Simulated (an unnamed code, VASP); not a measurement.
# What r²SCAN cost for K2PbO2

The system is a crystal of composition K2PbO2. A relaxation of cell and atoms at the r²SCAN+rVV10 level (10 atoms, 6×6×6 k mesh) took 2.4 min in the unnamed code, on 4 threads of an Arm Neoverse V1.

Starting cell: 10 atoms, space group Ibam, edges of 6.924 Å, angles of 122.7°, 84.4° and 123.8°, 22.19 Å³ per atom. Relaxation of cell and atoms, computed with the unnamed code. Further output: fields on a grid. Settings: plane waves to 500 eV with PAW; a 6×6×6 k mesh; no spin polarisation. r²SCAN+rVV10 took 2.4 min on 4 threads of an Arm Neoverse V1. Result: relaxed volume 21.99 Å³/atom, gap 1.11 eV.

The cell is the same as at the start above. Single point with forces and stress, run with VASP 6.6.1. Settings: plane waves to 600 eV with PAW (K_sv, O, Pb_d); a 6×6×6 k mesh; no spin polarisation; PBEsol, with 1 MPI rank on an Intel Xeon (Emerald Rapids). Result: gap 0.92 eV, pressure 0.1 GPa, largest force 0.007 eV/Å.

The r²SCAN+rVV10 run was launched with `dft run input.yaml --threads 4 --pin off --max-ram 4608MiB --backend cpu --events-out ev --progress --plain --runs-dir out`.

Times are wall-clock times, each measured once on a host shared with other jobs, which makes it rough. The unnamed code was a development build of December 2026, and later builds may differ in speed. Gaps are read on the k mesh, which can miss the band edges. The results hold for the settings shown, and need not be converged.
